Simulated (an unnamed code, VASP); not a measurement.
# How long does HSE06 take for Ga12Sb6As6?

The system is an interface cell of composition Ga12Sb6As6. A run at the HSE06 level (24 atoms, 4×4×1 k mesh) finished in 46 s in the unnamed code, on one NVIDIA GB300 GPU and 8 threads of an Arm Neoverse V2.

Cell: 24 atoms, edges of 4.002, 4.002 and 36.483 Å, angles of 90°. Single points with forces, populations and analysis of states, computed with the unnamed code. Settings: a 4×4×1 k mesh; no spin polarisation. Each one ran with one NVIDIA GB300 GPU and 8 threads of an Arm Neoverse V2.
- r²SCAN (plane waves to 500 eV with PAW): 4.0 s; gap 0.37 eV, largest force 0.039 eV/Å
- HSE06 (plane waves to 420 eV with PAW): 46 s; gap 0.75 eV, largest force 0.063 eV/Å

No ratio is drawn from the two times, since the runs differ in settings.

The cell is the same as above. Single points with forces and stress, computed with VASP 6.6.1. Settings: no spin polarisation.
- PBEsol (plane waves to 400 eV with PAW (As, Ga_d, Sb); 6×6×1 mesh): no gap, largest force 0.018 eV/Å
- r²SCAN (plane waves to 440 eV with PAW (As, Ga_d, Sb); 4×4×1 mesh; also fields on a grid): gap 0.35 eV, largest force 0.035 eV/Å

The HSE06 run was launched with `dft run in.yaml --threads 8 --pin off --max-ram 76000MiB --runs-dir r --events-out ev --progress --plain --backend cuda --devices 0,`.

Times are wall-clock times, each measured once on a host shared with other jobs, which makes it rough. Other jobs may have used the GPU too. The unnamed code was a development build of December 2026, and later builds may differ in speed. Gaps lie between the cell's highest filled and lowest empty level on the k mesh. The results hold for the settings shown, and need not be converged.
